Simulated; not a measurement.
# The cost of calculations on CH3BrClGaO

CH3BrClGaO (SMILES C[O][Ga]([Cl])[Br]) has 8 atoms, and is taken here as neutral and with spin multiplicity 1. A geometry optimisation at the PBE0-D4/def2-SVP level (125 basis functions) needed 73 s, on 1 thread of an Arm Neoverse V2. Every run below took under five minutes.

Neighbour distances at the start include: Ga–Br 2.27 Å, Ga–Cl 2.16 Å, Ga–O 1.78 Å, C–O 1.42 Å. Geometry optimisations, run with an electronic-structure code. Settings: def2-SVP (125 functions).

| Method | Energy (hartree) | Dipole (D) | Wall time | Hardware |
| --- | --- | --- | --- | --- |
| r²SCAN-D4 | −5073.58338 | 1.38 | 36 s | 1 thread, Intel Xeon 6975P-C (Granite Rapids) |
| PBE0-D4 | −5072.86293 | 1.25 | 73 s | 1 thread, Arm Neoverse V2 |

No ratio is drawn from the two times, since the runs differ in hardware.

The PBE0-D4 run was launched with `dft run input.yaml --threads 1 --pin off --max-ram 2560MiB --backend cpu --events-out ev --progress --plain --runs-dir out`.

Times are wall-clock times, each measured once on a host shared with other jobs, which makes it rough. The program was a development build of December 2026, and later builds may differ in speed. Unless noted, its times include a search for a lower state from other starts. Results belong to these settings; their convergence is not shown here.
